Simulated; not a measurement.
# What r²SCAN and CCSD(T) cost for C3H9SSb

C3H9SSb (SMILES C[CH](C)[SbH][SH]) has 14 atoms, and is taken here as neutral and with spin multiplicity 1. A run at the CCSD(T)/def2-SVP level (131 basis functions) took 43 s, on 2 threads of an Arm Neoverse V1. Every run below took under a minute.

Neighbour distances include: Sb–S 2.47 Å, C–Sb 2.22 Å, C–C 1.52 Å, Sb–H 1.72 Å. Single points, computed with an electronic-structure code. Settings: core potential. Hardware for each run: 2 threads of an Arm Neoverse V1.

| Method | Basis | Energy (hartree) | Correlation energy (hartree) | Wall time | Notes |
| --- | --- | --- | --- | --- | --- |
| MP2 | def2-TZVPP (311 functions) | −756.77174 | −1.06983 | 16 s | 12 frozen orbitals |
| CCSD(T) | def2-SVP (131 functions) | −756.21174 | −0.78767 | 43 s | 12 frozen orbitals |

No ratio is drawn from the two times, since the runs differ in settings.

Another geometry was used too. Neighbour distances include: Sb–S 2.43 Å, C–Sb 2.21 Å, C–C 1.52 Å, Sb–H 1.72 Å. Single point, run with an electronic-structure code. Settings: def2-SVP (131 functions); no search from other starts; core potential. r²SCAN-D4 took 3.6 s on 2 threads of an Arm Neoverse V1. Result: energy −757.96558 hartree.

The CCSD(T)/def2-SVP run was launched with `dft run input.yaml --threads 2 --pin off --max-ram 4350MiB --events-out events.jsonl --progress --plain --runs-dir runs`.

Each time is the wall time of a single run on a host shared with other jobs, which makes it rough. The times of the program are those of a development build of December 2026. Unless noted, its times include a search for a lower state from other starts. Results belong to these settings; their convergence is not shown here.
